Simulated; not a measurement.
# C2H4BF: results and run times by method

C2H4BF has 8 atoms, and is taken here as neutral and with spin multiplicity 1. A run at the B3LYP-D4/def2-TZVPP level (180 basis functions) needed 4.2 s, on 2 threads of an Arm Neoverse V1.

Neighbour distances: C–F 1.38 Å, B–C 1.38 Å, C–H 1.09 Å. No bond of normal length joins CH3F and CHB, which come within 2.26 Å. Single points, computed with an electronic-structure code. Settings: def2-TZVPP (180 functions). Each one ran with 2 threads of an Arm Neoverse V1.
- PBE-D4: 4.1 s; energy −202.87705 hartree
- r²SCAN-D4: 5.5 s; energy −203.00339 hartree
- B3LYP-D4: 4.2 s; energy −203.13556 hartree
- PBE0-D4: 3.9 s; energy −202.87989 hartree, HOMO–LUMO gap 2.05 eV
- ωB97M-V: 24 s; energy −203.03391 hartree

On like hardware and at like settings, r²SCAN-D4 took about 1.4 times as long as PBE-D4, and ωB97M-V about 5.8 times.

The B3LYP-D4 run was launched with `dft run in.yaml --threads 2 --pin off --events-out ev --progress --plain --max-ram 4352MiB`.

Times are wall-clock times, each measured once on a shared host, where other jobs can slow it. The times of the program are those of a development build of December 2026. Unless noted, its times include a search for a lower state from other starts. The results hold for the settings shown, and need not be converged.
